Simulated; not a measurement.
# The cost of calculations on Al8Sb7I3

Al8Sb7I3 has 18 atoms, and is taken here with a charge of +1 and with spin multiplicity 2. A run at the PBE0-D4/def2-TZVP level (796 basis functions) needed 38 s, on one NVIDIA H100 GPU and 2 threads of an AMD EPYC 7R13 (Zen 3). Every run below took under a minute.

Neighbour distances: Sb–Sb 2.94 Å, Al–I 2.51 to 2.53 Å, Al–Sb 2.58 to 2.93 Å, Al–Al 2.76 to 2.97 Å. Single points, computed with an electronic-structure code. Settings: def2-TZVP (796 functions); unrestricted; no search from other starts; density fitting; core potential. Each one ran with one NVIDIA H100 GPU and 2 threads of an AMD EPYC 7R13 (Zen 3).

| Method | Energy (hartree) | Wall time | Notes |
| --- | --- | --- | --- |
| PBE-D4 | −4513.96023 | 16 s | started from an earlier run |
| HF | −4500.59486 | 16 s | started from an earlier run |
| PBE0-D4 | −4514.26439 | 38 s |  |

No ratio to PBE-D4 is drawn for PBE0-D4, since the runs differ in settings. ⟨S²⟩ of the unrestricted determinant reaches 1.13, against 0.75 for a pure spin state.

The PBE0-D4 run was launched with `dft run in.yaml --threads 2 --pin off --events-out ev --progress --plain --max-ram 32768MiB --backend cuda --devices 0, --max-vram 18GiB`.

Each time is the wall time of a single run on a shared host, where other jobs can slow it. Other jobs may have used the GPU too. The program was a development build of December 2026, and later builds may differ in speed. The results hold for the settings shown, and need not be converged.
